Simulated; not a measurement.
# Timings for ZnSiPO: HF and r²SCAN

ZnSiPO has 4 atoms, and is taken here with a charge of −1 and with spin multiplicity 1. A run at the r²SCAN-D4/def2-SVPD level (105 basis functions) needed 8.4 s, on 1 thread of an AMD EPYC (Zen 3). Every run below took under ten seconds.

Neighbour distances include: Zn–P 2.82 Å, Zn–Si 2.39 Å, Zn–O 2.11 Å, Si–P 2.14 Å. Single points, computed with an electronic-structure code. Hardware for each run: 1 thread of an AMD EPYC (Zen 3).

| Method | Basis | Energy (hartree) | Wall time | Notes |
| --- | --- | --- | --- | --- |
| r²SCAN-D4 | def2-SVPD (105 functions) | −2484.88135 | 8.4 s | no search from other starts |
| HF | STO-3G (41 functions) | −2453.40742 | 7.5 s |  |

No cost ratio is given, since the runs differ in settings.

The r²SCAN-D4/def2-SVPD run was launched with `dft run input.yaml --threads 1 --pin off --max-ram 2610MiB --events-out events.jsonl --progress --plain --runs-dir runs`.

Each time is the wall time of a single run on a shared host, where other jobs can slow it. The times of the program are those of a development build of December 2026. Unless noted, its times include a search for a lower state from other starts. The results hold for the settings shown, and need not be converged.
